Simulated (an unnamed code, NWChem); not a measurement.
The cost of calculations on S2

S2 has 2 atoms, and is taken here with a charge of −1 and with spin multiplicity 2.

Neighbour distances: S–S 1.98 Å. Single points, computed with the unnamed code. Settings: STO-3G (18 functions); unrestricted. Each run used 1 thread of an Arm Neoverse V1.

Method   Energy (hartree)  Correlation energy (hartree)  Wall time  Notes
PBE      −786.99740        –                             1.7 s
revPBE   −787.21809        –                             1.5 s
r²SCAN   −787.33971        –                             4.2 s
HF       −786.14173        –                             0.12 s
B3LYP    −787.36617        –                             1.4 s
PBE0     −787.11404        –                             1.1 s
ωB97M-V  −787.44173        –                             12 s
B2PLYP   −787.03904        –                             1.1 s      10 frozen orbitals
MP2      −786.17434        −0.03262                      0.14 s     10 frozen orbitals
full CI  −786.18519        –                             0.14 s     10 frozen orbitals

No ratio to PBE is drawn for the higher levels, because of searches for a lower state.

The geometry is the same as above. Single points, run with NWChem 7.3.0. Settings: unrestricted.

Method   Basis                     Energy (hartree)  Correlation energy (hartree)  Notes
SVWN5    def2-TZVP (74 functions)  −793.72028        –                             also forces
B3LYP    6-31G* (38 functions)     −796.41423        –                             Cartesian functions; also forces
MP2      def2-SVPD (54 functions)  −795.11496        −0.26676                      10 frozen orbitals; also forces
CCSD(T)  6-31+G* (44 functions)    −795.31444        −0.26261                      10 frozen orbitals

No ratio to SVWN5/def2-TZVP is drawn for B3LYP/6-31G*, MP2/def2-SVPD or CCSD(T)/6-31+G*, since the runs differ in hardware or settings. The highest filled level lies above zero in at least one run, where the extra charge is then held only by the finite basis.

Another geometry was used too. No bond of normal length joins S and S, which come within 2.97 Å. The geometry need not be a minimum. Single points, run with the unnamed code. Settings: STO-3G (18 functions); unrestricted. Each run used 1 thread of an Arm Neoverse V1.

Method   Energy (hartree)  Correlation energy (hartree)  Wall time  Notes
PBE      −786.87147        –                             7.5 s
RPA@PBE  −786.12222        −0.20251                      8.4 s      10 frozen orbitals

No ratio is drawn from the two times, because of searches for a lower state. ⟨S²⟩ of the unrestricted determinant reaches 1.18, against 0.75 for a pure spin state.

The CCSD(T)/6-31+G* run was launched with:
    python run.py

Times are wall-clock times, each measured once on a shared host, where other jobs can slow it. The unnamed code was a development build of December 2026, and later builds may differ in speed. Unless noted, its times include a search for a lower state from other starts. The results hold for the settings shown, and need not be converged.
